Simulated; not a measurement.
# What HF and r²SCAN cost for MgZnSiO

MgZnSiO has 4 atoms, and is taken here as neutral and with spin multiplicity 1. A run at the r²SCAN-D4/def2-SVP level (81 basis functions) took 3.3 s, on 1 thread of an Arm Neoverse V1. Every run below took under ten seconds.

Neighbour distances include: Zn–Si 2.48 Å, Zn–O 2.33 Å, Mg–Si 2.48 Å, Si–O 1.61 Å. Single points, run with an electronic-structure code. Hardware for each run: 1 thread of an Arm Neoverse V1.
- r²SCAN-D4 (def2-SVP, 81 functions; no search from other starts): 3.3 s; energy −2343.58508 hartree
- HF (STO-3G, 41 functions): 1.6 s; energy −2313.64382 hartree

No cost ratio is given, since the runs differ in settings.

The r²SCAN-D4/def2-SVP run was launched with `dft run input.yaml --threads 1 --pin off --max-ram 2610MiB --events-out events.jsonl --progress --plain --runs-dir runs`.

Each time is the wall time of a single run on a shared host, where other jobs can slow it. The times of the program are those of a development build of December 2026. Unless noted, its times include a search for a lower state from other starts. Results belong to these settings; their convergence is not shown here.
